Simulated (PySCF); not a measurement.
# What X3LYP and PBE0 cost for C6H12S

C6H12S (SMILES CSCC1CCC1) has 19 atoms, and is taken here as neutral and with spin multiplicity 1. An NMR calculation at the PBE0/pcSseg-1 level (186 basis functions) needed 34 s in PySCF, on 1 thread of an Intel Xeon Platinum 8488C (Sapphire Rapids).

Neighbour distances: C–S 1.81 to 1.82 Å, C–C 1.51 to 1.54 Å, C–H 1.08 to 1.09 Å. NMR calculations with field gradients, computed with PySCF 2.14.0 (with in-house routines). Settings: pcSseg-1 (186 functions); density fitting. Hardware for each run: 1 thread of an Intel Xeon Platinum 8488C (Sapphire Rapids).

| Method | Mean C shielding (ppm) | Mean H shielding (ppm) | HOMO–LUMO gap (eV) | Wall time | Notes |
| --- | --- | --- | --- | --- | --- |
| PBE0 | 158.9 | 29.66 | 7.35 | 34 s | also fields on a grid |
| X3LYP | 152.6 | 29.73 | 6.89 | 27 s |  |

No cost ratio is given, since the runs differ in settings.

Each time is the wall time of a single run on a shared host, where other jobs can slow it. The results hold for the settings shown, and need not be converged.
